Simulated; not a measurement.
The cost of calculations on C4H5FN2

C4H5FN2 (SMILES Cc1c[nH]c(F)n1) has 12 atoms, and is taken here as neutral and with spin multiplicity 1. A run at the CCSD(T)/def2-SVP level (123 basis functions) needed 28 s, on 2 threads of an Arm Neoverse V1. Every run below took under a minute.

Neighbour distances include: C–F 1.31 Å, C–N 1.29 to 1.38 Å, C–C 1.37 to 1.49 Å, N–H 1.01 Å. Single points, run with an electronic-structure code. Hardware for each run: 2 threads of an Arm Neoverse V1.

Method   Basis                       Energy (hartree)  Correlation energy (hartree)  Wall time  Notes
MP2      def2-TZVPP (287 functions)  −364.14197        −1.28715                      11 s       7 frozen orbitals
CCSD(T)  def2-SVP (123 functions)    −363.54236        −1.10702                      28 s       7 frozen orbitals

No cost ratio is given, since the runs differ in settings.

Another geometry was used too. Neighbour distances include: C–F 1.32 Å, C–N 1.29 to 1.38 Å, C–C 1.36 to 1.49 Å, N–H 1.01 Å. Single point, computed with an electronic-structure code. Settings: def2-SVP (123 functions); no search from other starts. r²SCAN-D4 took 2.5 s on 2 threads of an Arm Neoverse V1. Result: energy −364.31553 hartree, HOMO–LUMO gap 5.74 eV.

The CCSD(T)/def2-SVP run was launched with:
    dft run input.yaml --threads 2 --pin off --max-ram 5220MiB --events-out events.jsonl --progress --plain --runs-dir runs

Each time is the wall time of a single run on a shared host, where other jobs can slow it. The times of the program are those of a development build of December 2026. Unless noted, its times include a search for a lower state from other starts. Results belong to these settings; their convergence is not shown here.
